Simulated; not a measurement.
# How long does PBE0 take for C6H18P2Pd?

C6H18P2Pd has 27 atoms, and is taken here with a charge of −1 and with spin multiplicity 2. A run at the PBE0-D4/def2-TZVP level (408 basis functions) finished in 83 s, on 6 threads of an Intel Xeon at 2.5 GHz.

Neighbour distances include: Pd–P 2.32 Å, C–P 1.83 to 1.86 Å, C–C 1.53 Å, Pd–H 1.59 Å. Single points, run with an electronic-structure code. Settings: def2-TZVP (408 functions); unrestricted; no search from other starts; core potential. Each run used 6 threads of an Intel Xeon at 2.5 GHz.
- PBE-D4 (started from an earlier run): 24 s; energy −1049.63523 hartree
- r²SCAN-D4 (started from an earlier run): 42 s; energy −1050.09900 hartree
- PBE0-D4: 83 s; energy −1049.69456 hartree

No ratio to PBE-D4 is drawn for r²SCAN-D4 or PBE0-D4, because of different settings or a start from an earlier run. The highest filled level lies above zero in at least one run, where the extra charge is then held only by the finite basis.

The PBE0-D4 run was launched with `dft run in.yaml --threads 6 --pin off --events-out ev --progress --plain --max-ram 7833MiB`.

Each time is the wall time of a single run on a host shared with other jobs, which makes it rough. The program was a development build of December 2026, and later builds may differ in speed. Results belong to these settings; their convergence is not shown here.
